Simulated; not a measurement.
# Timings for C4H6N2O: r²SCAN, CCSD(T) and more

C4H6N2O (SMILES COc1cc[nH]n1) has 13 atoms, and is taken here as neutral and with spin multiplicity 1. A run at the CCSD(T)/def2-SVP level (128 basis functions) finished in 31 s, on 2 threads of an Intel Xeon at 2.7 GHz. Every run below took under a minute.

Neighbour distances include: C–O 1.34 to 1.42 Å, N–N 1.35 Å, C–N 1.33 to 1.36 Å, C–C 1.38 to 1.42 Å. Single points, run with an electronic-structure code. Hardware for each run: 2 threads of an Intel Xeon at 2.7 GHz.
- MP2 (def2-TZVPP, 301 functions; 7 frozen orbitals): 15 s; energy −340.09824 hartree, correlation energy −1.28532 hartree
- CCSD(T) (def2-SVP, 128 functions; 7 frozen orbitals): 31 s; energy −339.54543 hartree, correlation energy −1.12077 hartree

No cost ratio is given, since the runs differ in settings.

Another geometry was used too. Neighbour distances include: C–O 1.34 to 1.41 Å, N–N 1.34 Å, C–N 1.32 to 1.35 Å, C–C 1.37 to 1.41 Å. Single point, run with an electronic-structure code. Settings: def2-SVP (128 functions); no search from other starts. r²SCAN-D4 took 2.3 s on 2 threads of an Intel Xeon at 2.7 GHz. Result: energy −340.29044 hartree, HOMO–LUMO gap 5.37 eV.

The CCSD(T)/def2-SVP run was launched with `dft run input.yaml --threads 2 --pin off --max-ram 5220MiB --events-out events.jsonl --progress --plain --runs-dir runs`.

Each time is the wall time of a single run on a shared host, where other jobs can slow it. The times of the program are those of a development build of December 2026. Unless noted, its times include a search for a lower state from other starts. The results hold for the settings shown, and need not be converged.
